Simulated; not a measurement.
Timings for C2H6BCu: r²SCAN, CCSD(T) and more

C2H6BCu has 10 atoms, and is taken here as neutral and with spin multiplicity 1. A run at the CCSD(T)/def2-SVP level (103 basis functions) took 10 s, on 2 threads of an Intel Xeon Platinum 8375C (Ice Lake). Every run below took under a minute.

Neighbour distances include: Cu–C 1.98 Å, Cu–B 2.12 Å, C–C 1.51 Å, B–C 1.53 Å. Single points, run with an electronic-structure code. Hardware for each run: 2 threads of an Intel Xeon Platinum 8375C (Ice Lake).

Method   Basis                       Energy (hartree)  Correlation energy (hartree)  HOMO–LUMO gap (eV)  Dipole (D)  Wall time  Notes
PBE0     def2-TZVPD (213 functions)  −1744.82511       –                             4.49                3.55        5.4 s      also forces
MP2      def2-TZVPP (241 functions)  −1744.18131       −1.34260                      –                   –           5.7 s      8 frozen orbitals
CCSD(T)  def2-SVP (103 functions)    −1743.30958       −0.81133                      –                   –           10 s       8 frozen orbitals

No ratio to PBE0/def2-TZVPD is drawn for MP2/def2-TZVPP or CCSD(T)/def2-SVP, since the runs differ in settings.

Another geometry was used too. Neighbour distances include: Cu–C 1.97 Å, Cu–B 2.08 Å, C–C 1.52 Å, B–C 1.50 Å. Single point, computed with an electronic-structure code. Settings: def2-SVP (103 functions); no search from other starts. r²SCAN-D4 took 1.4 s on 2 threads of an Intel Xeon Platinum 8375C (Ice Lake). Result: energy −1744.76640 hartree.

The CCSD(T)/def2-SVP run was launched with:
    dft run input.yaml --threads 2 --pin off --max-ram 4350MiB --events-out events.jsonl --progress --plain --runs-dir runs

Each time is the wall time of a single run on a host shared with other jobs, which makes it rough. The times of the program are those of a development build of December 2026. Unless noted, its times include a search for a lower state from other starts. The results hold for the settings shown, and need not be converged.
